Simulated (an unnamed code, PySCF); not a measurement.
# How long does PBE0 take for C4H10BNSi?

C4H10BNSi (SMILES CNB(C)C#C[SiH3]) has 17 atoms, and is taken here as neutral and with spin multiplicity 1. An NMR calculation at the PBE0/pcSseg-1 level (176 basis functions) took 1.9 min in PySCF, on 1 thread of an Intel Xeon at 2.5 GHz.

Neighbour distances include: Si–C 1.84 Å, C–N 1.44 Å, C–C 1.21 Å, B–N 1.39 Å. Single points, run with the unnamed code. Each one ran with 4 threads of an Arm Neoverse V1.
- r²SCAN-D4 (def2-SVP, 152 functions; no search from other starts): energy −527.10049 hartree
- HF (STO-3G, 49 functions): energy −519.18319 hartree

Another geometry was used too. Neighbour distances include: Si–C 1.84 Å, C–N 1.44 Å, B–N 1.39 Å, C–C 1.21 Å. NMR calculation with field gradients and fields on a grid, computed with PySCF 2.14.0 (with in-house routines). Settings: pcSseg-1 (176 functions); density fitting. PBE0 took 1.9 min on 1 thread of an Intel Xeon at 2.5 GHz. Result: mean C shielding 117.1 ppm, mean H shielding 28.94 ppm, HOMO–LUMO gap 6.59 eV.

The r²SCAN-D4/def2-SVP run was launched with `dft run input.yaml --threads 4 --pin off --max-ram 7830MiB --events-out events.jsonl --progress --plain --runs-dir runs`.

Times are wall-clock times, each measured once on a shared host, where other jobs can slow it. The unnamed code was a development build of December 2026. Results belong to these settings; their convergence is not shown here.
